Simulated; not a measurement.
# Timings for CH2LiO: PBE and PBE0

CH2LiO has 5 atoms, and is taken here as neutral and with spin multiplicity 2. A geometry optimisation at the PBE0-D4/def2-TZVP level (88 basis functions) finished in 98 s, on 2 threads of an Arm Neoverse V2. Every run below took under five minutes.

Neighbour distances at the start: C–O 1.18 Å, Li–O 1.85 Å, Li–H 1.94 to 1.97 Å. Geometry optimisation, computed with an electronic-structure code. Settings: def2-TZVP (88 functions); unrestricted. PBE0-D4 took 98 s on 2 threads of an Arm Neoverse V2. Result: energy −121.86811 hartree, dipole 0.26 D.

Neighbour distances at the start: C–O 1.60 Å, Li–O 1.31 Å, Li–H 1.59 Å. Geometry optimisation, run with an electronic-structure code. Settings: def2-SVP (47 functions); unrestricted. PBE-D4 took 38 s on 2 threads of an Arm Neoverse V2. Result: energy −121.72351 hartree, dipole 2.10 D.

The PBE0-D4/def2-TZVP run was launched with `dft run in.yaml --threads 2 --pin off --events-out ev --progress --plain --max-ram 4352MiB`.

Each time is the wall time of a single run on a shared host, where other jobs can slow it. The program was a development build of December 2026, and later builds may differ in speed. Unless noted, its times include a search for a lower state from other starts. Results belong to these settings; their convergence is not shown here.
